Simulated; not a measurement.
# Timings for SiN2H7O: r²SCAN, CCSD(T) and more

SiN2H7O (SMILES N[SiH]([NH3+])O) has 11 atoms, and is taken here with a charge of +1 and with spin multiplicity 1. A run at the CCSD(T)/def2-SVP level (95 basis functions) took 5.4 s, on 2 threads of an Arm Neoverse V2. Every run below took under ten seconds.

Neighbour distances include: Si–O 1.63 Å, Si–N 1.68 to 1.91 Å, Si–H 1.47 Å, O–H 0.96 Å. Single points, computed with an electronic-structure code. Each run used 2 threads of an Arm Neoverse V2.

| Method | Basis | Energy (hartree) | Correlation energy (hartree) | HOMO–LUMO gap (eV) | Wall time | Notes |
| --- | --- | --- | --- | --- | --- | --- |
| PBE0 | def2-TZVPD (220 functions) | −478.07361 | – | 8.19 | 7.2 s | also forces |
| MP2 | def2-TZVPP (233 functions) | −477.56828 | −0.79035 | – | 4.5 s | 8 frozen orbitals |
| CCSD(T) | def2-SVP (95 functions) | −477.11618 | −0.68299 | – | 5.4 s | 8 frozen orbitals |

No ratio to PBE0/def2-TZVPD is drawn for MP2/def2-TZVPP or CCSD(T)/def2-SVP, since the runs differ in settings.

Another geometry was used too. Neighbour distances include: Si–O 1.60 Å, Si–N 1.70 to 1.91 Å, Si–H 1.44 Å, O–H 0.95 Å. Single point, computed with an electronic-structure code. Settings: def2-SVP (95 functions); no search from other starts. r²SCAN-D4 took 1.8 s on 2 threads of an Arm Neoverse V2. Result: energy −477.93557 hartree, HOMO–LUMO gap 6.93 eV.

The CCSD(T)/def2-SVP run was launched with `dft run input.yaml --threads 2 --pin off --max-ram 4350MiB --events-out events.jsonl --progress --plain --runs-dir runs`.

Times are wall-clock times, each measured once on a host shared with other jobs, which makes it rough. The times of the program are those of a development build of December 2026. Unless noted, its times include a search for a lower state from other starts. The results hold for the settings shown, and need not be converged.
